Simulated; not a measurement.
# How long does CCSD(T) take for C2H8BGa?

C2H8BGa (SMILES CB[CH2][GaH2]) has 12 atoms, and is taken here as neutral and with spin multiplicity 1. A run at the CCSD(T)/def2-TZVPP level (253 basis functions) finished in 2.9 min, on 4 threads of an Arm Neoverse V1. Every run below took under five minutes.

Neighbour distances include: Ga–C 2.00 Å, B–C 1.53 to 1.57 Å, Ga–H 1.57 Å, C–H 1.09 to 1.10 Å. Single points, computed with an electronic-structure code. Each run used 4 threads of an Arm Neoverse V1.

| Method | Basis | Energy (hartree) | Correlation energy (hartree) | HOMO–LUMO gap (eV) | Dipole (D) | Wall time | Notes |
| --- | --- | --- | --- | --- | --- | --- | --- |
| PBE-D4 | def2-TZVPP (253 functions) | −2030.29949 | – | 4.11 | 0.79 | 2.7 s | also forces |
| r²SCAN-D4 | def2-TZVPP (253 functions) | −2030.67356 | – | 4.62 | 0.78 | 4.9 s | also forces |
| B3LYP-D4 | def2-TZVPP (253 functions) | −2030.83368 | – | 5.62 | 0.76 | 4.9 s | also forces |
| PBE0-D4 | def2-TZVPP (253 functions) | −2030.36619 | – | 6.10 | – | 3.0 s |  |
| ωB97X-V | def2-TZVPP (253 functions) | −2030.54930 | – | 10.35 | – | 8.5 s |  |
| B2PLYP | def2-TZVPP (253 functions) | −2030.27840 | – | – | – | 6.0 s | 12 frozen orbitals |
| MP2 | def2-QZVPP (500 functions) | −2029.36646 | −0.96811 | – | – | 26 s | 12 frozen orbitals |
| CCSD(T) | def2-TZVPP (253 functions) | −2029.11456 | −0.76177 | – | – | 2.9 min | 12 frozen orbitals |

At the same numerical settings on the same kind of machine, r²SCAN-D4/def2-TZVPP took about 1.8 times as long as PBE-D4/def2-TZVPP, and B3LYP-D4/def2-TZVPP about 1.8 times. No ratio to PBE-D4/def2-TZVPP is drawn for the other higher levels, since the runs differ in settings.

The CCSD(T)/def2-TZVPP run was launched with `dft run in.yaml --threads 4 --pin off --events-out ev --progress --plain --max-ram 10444MiB`.

Each time is the wall time of a single run on a host shared with other jobs, which makes it rough. The times of the program are those of a development build of December 2026. Unless noted, its times include a search for a lower state from other starts. The results hold for the settings shown, and need not be converged.
